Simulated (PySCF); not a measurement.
# Si3PN2H10O4Cl: results and run times by method

Si3PN2H10O4Cl (SMILES N[Si](Cl)(OP(=O)(O)O)N([SiH3])[SiH3]) has 21 atoms, and is taken here as neutral and with spin multiplicity 1. An NMR calculation at the PBE0/pcSseg-1 level (272 basis functions) took 99 s in PySCF, on 1 thread of an Intel Xeon Platinum 8488C (Sapphire Rapids). Every run below took under five minutes.

Neighbour distances include: Si–Cl 2.00 Å, P–O 1.45 to 1.64 Å, Si–O 1.70 Å, Si–N 1.72 to 1.79 Å. TDDFT calculation with polarisability, computed with PySCF 2.14.0 (with in-house routines). Settings: STO-3G (85 functions); density fitting. BHandHLYP (1 singlet and 4 triplets; Tamm–Dancoff) took 12 s on 1 thread of an Intel Xeon Platinum 8488C (Sapphire Rapids). Result: lowest singlet excitation 7.71 eV, HOMO–LUMO gap 10.54 eV.

The geometry is the same as above. NMR calculation with field gradients and fields on a grid, computed with PySCF 2.14.0 (with in-house routines). Settings: pcSseg-1 (272 functions); density fitting. PBE0 took 99 s on 1 thread of an Intel Xeon Platinum 8488C (Sapphire Rapids). Result: mean H shielding 27.90 ppm, HOMO–LUMO gap 7.53 eV.

Each time is the wall time of a single run on a shared host, where other jobs can slow it. Results belong to these settings; their convergence is not shown here.
